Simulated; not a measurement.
# How long does CCSD(T) take for C4H7F3?

C4H7F3 (SMILES CC(C)(F)C(F)F) has 14 atoms, and is taken here as neutral and with spin multiplicity 1. A run at the CCSD(T)/def2-SVP level (133 basis functions) needed 35 s, on 4 threads of an Arm Neoverse V1. Every run below took under a minute.

Neighbour distances: C–F 1.35 to 1.40 Å, C–C 1.51 to 1.53 Å, C–H 1.09 Å. Single points, run with an electronic-structure code. Hardware for each run: 4 threads of an Arm Neoverse V1.

| Method | Basis | Energy (hartree) | Correlation energy (hartree) | HOMO–LUMO gap (eV) | Dipole (D) | Wall time | Notes |
| --- | --- | --- | --- | --- | --- | --- | --- |
| LDA | def2-TZVPP (315 functions) | −453.01018 | – | 8.00 | – | 2.4 s |  |
| revPBE-D4 | def2-TZVPP (315 functions) | −456.24926 | – | 8.02 | – | 3.9 s |  |
| B97M-V | def2-TZVPP (315 functions) | −456.27043 | – | 8.70 | – | 17 s |  |
| r²SCAN-D4 | def2-TZVPP (315 functions) | −456.15894 | – | 9.02 | 1.85 | 9.0 s | also forces |
| HSE06-D4 | def2-TZVPP (315 functions) | −455.88368 | – | 9.72 | – | 6.5 s |  |
| PBE0-D4 | def2-TZVPP (315 functions) | −455.90576 | – | 10.50 | – | 6.0 s |  |
| r²SCANh-D4 | def2-TZVPP (315 functions) | −456.13683 | – | 9.98 | – | 10 s |  |
| PBE-QIDH | def2-TZVPP (315 functions) | −455.84226 | – | – | – | 13 s | 7 frozen orbitals |
| MP2 | def2-TZVPP (315 functions) | −455.49433 | −1.42789 | – | – | 9.6 s | 7 frozen orbitals |
| RPA@PBE | def2-TZVPP (315 functions) | −456.22499 | −2.23940 | – | – | 13 s | 7 frozen orbitals |
| CCSD(T) | def2-SVP (133 functions) | −454.71076 | −1.19127 | – | – | 35 s | 7 frozen orbitals |

On like hardware and at like settings, PBE-QIDH/def2-TZVPP took about 5.3 times as long as LDA/def2-TZVPP, MP2/def2-TZVPP about 4.0 times and RPA@PBE/def2-TZVPP about 5.3 times. No ratio to LDA/def2-TZVPP is drawn for r²SCAN-D4/def2-TZVPP or CCSD(T)/def2-SVP, since the runs differ in settings.

The CCSD(T)/def2-SVP run was launched with `dft run in.yaml --threads 4 --pin off --events-out ev --progress --plain --max-ram 11315MiB`.

Times are wall-clock times, each measured once on a host shared with other jobs, which makes it rough. The program was a development build of December 2026, and later builds may differ in speed. Unless noted, its times include a search for a lower state from other starts. Results belong to these settings; their convergence is not shown here.
